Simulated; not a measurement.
# What HF and r²SCAN cost for C2H4Na

C2H4Na has 7 atoms, and is taken here with a charge of −1 and with spin multiplicity 1. A run at the r²SCAN-D4/def2-SVPD level (90 basis functions) needed 2.6 s, on 1 thread of an Arm Neoverse V1. Every run below took under ten seconds.

Neighbour distances: Na–C 2.42 to 2.89 Å, C–C 1.25 Å, Na–H 1.63 to 2.39 Å, C–H 1.07 to 1.17 Å. Single points, run with an electronic-structure code. Each one ran with 1 thread of an Arm Neoverse V1.

| Method | Basis | Energy (hartree) | Wall time | Notes |
| --- | --- | --- | --- | --- |
| r²SCAN-D4 | def2-SVPD (90 functions) | −240.52061 | 2.6 s | no search from other starts |
| HF | STO-3G (23 functions) | −236.43597 | 0.10 s |  |

No ratio is drawn from the two times, since the runs differ in settings.

The r²SCAN-D4/def2-SVPD run was launched with `dft run input.yaml --threads 1 --pin off --max-ram 2610MiB --events-out events.jsonl --progress --plain --runs-dir runs`.

Each time is the wall time of a single run on a shared host, where other jobs can slow it. The program was a development build of December 2026, and later builds may differ in speed. Unless noted, its times include a search for a lower state from other starts. The results hold for the settings shown, and need not be converged.
